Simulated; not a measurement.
Timings for W3: PBE, RPA@PBE and more

W3 has 3 atoms, and is taken here as neutral and with spin multiplicity 3, which need not be its ground state. A run at the RPA@PBE/def2-TZVP level (120 basis functions) took 5.5 s, on 4 threads of an Arm Neoverse V2, building on an earlier run. Every run below took under a minute.

Neighbour distances: W–W 2.29 Å. Single points, computed with an electronic-structure code. Settings: def2-TZVP (120 functions); unrestricted; no search from other starts; core potential; started from an earlier run. Each run used 4 threads of an Arm Neoverse V2.

Method      Energy (hartree)  Correlation energy (hartree)  Wall time  Notes
PBE-D4      −201.26274        –                             3.0 s
revPBE-D4   −201.35881        –                             3.1 s
r²SCAN-D4   −201.19448        –                             21 s
BHLYP-D4    −200.61650        –                             11 s
r²SCANh-D4  −201.10733        –                             19 s
ωB97M-V     −200.72793        –                             50 s
PBE-QIDH    −200.63430        –                             11 s       no frozen orbitals
RPA@PBE     −200.40800        −1.68406                      5.5 s      no frozen orbitals

No ratio to PBE-D4 is drawn for the higher levels, because of a start from an earlier run. ⟨S²⟩ of the unrestricted determinant reaches 4.46, against 2.00 for a pure spin state.

The RPA@PBE run was launched with:
    dft run in.yaml --threads 4 --pin off --events-out ev --progress --plain --max-ram 3916MiB

Each time is the wall time of a single run on a shared host, where other jobs can slow it. The program was a development build of December 2026, and later builds may differ in speed. Results belong to these settings; their convergence is not shown here.
